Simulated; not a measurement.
# The cost of calculations on GeC2N4

The system is a crystal of composition GeC2N4. A run at the HSE06 level (14 atoms, 4×6×4 k mesh) needed 86 s, on one NVIDIA H100 GPU and 2 threads of an AMD EPYC 7R13 (Zen 3). Every run below took under five minutes.

Cell: 14 atoms, space group P2_1/m, edges of 6.930, 2.641 and 7.040 Å, angles of 90°, 119.3° and 90°, 8.03 Å³ per atom. Single points with forces, stress and bands on a path, run with an electronic-structure code. Settings: no spin polarisation. Hardware for each run: one NVIDIA H100 GPU and 2 threads of an AMD EPYC 7R13 (Zen 3).

| Method | Basis | k mesh | Gap (eV) | Pressure (GPa) | Largest force (eV/Å) | Wall time | Notes |
| --- | --- | --- | --- | --- | --- | --- | --- |
| PBE | PAW, 420 eV | 4×10×4 | 2.18 | 6.3 | 0.468 | 3.7 s |  |
| r²SCAN | PAW, 500 eV | 4×10×4 | 2.57 | 0.0 | 0.006 | 3.3 s | also fields on a grid |
| HSE06 | PAW, 420 eV | 4×6×4 | 3.67 | −3.9 | 0.321 | 86 s | also fields on a grid |
| PBE0 | PAW, 420 eV | 4×6×4 | 4.43 | −4.0 | 0.321 | 2.1 min |  |

No ratio to PBE is drawn for r²SCAN, HSE06 or PBE0, since the runs differ in settings.

Starting cell: 14 atoms, space group P2_1/m, edges of 6.982, 2.658 and 7.086 Å, angles of 90°, 119.2° and 90°, 8.20 Å³ per atom. Relaxation of cell and atoms, computed with an electronic-structure code. Settings: plane waves to 500 eV with PAW; a 4×8×4 k mesh; no spin polarisation. r²SCAN took 7.9 s on one NVIDIA H100 GPU and 2 threads of an AMD EPYC 7R13 (Zen 3). Result: relaxed volume 8.03 Å³/atom, gap 2.54 eV.

Times are wall-clock times, each measured once on a shared host, where other jobs can slow it. Other jobs may have used the GPU too. The times of the program are those of a development build of December 2026. Gaps are read on the k mesh, which can miss the band edges. Results belong to these settings; their convergence is not shown here.
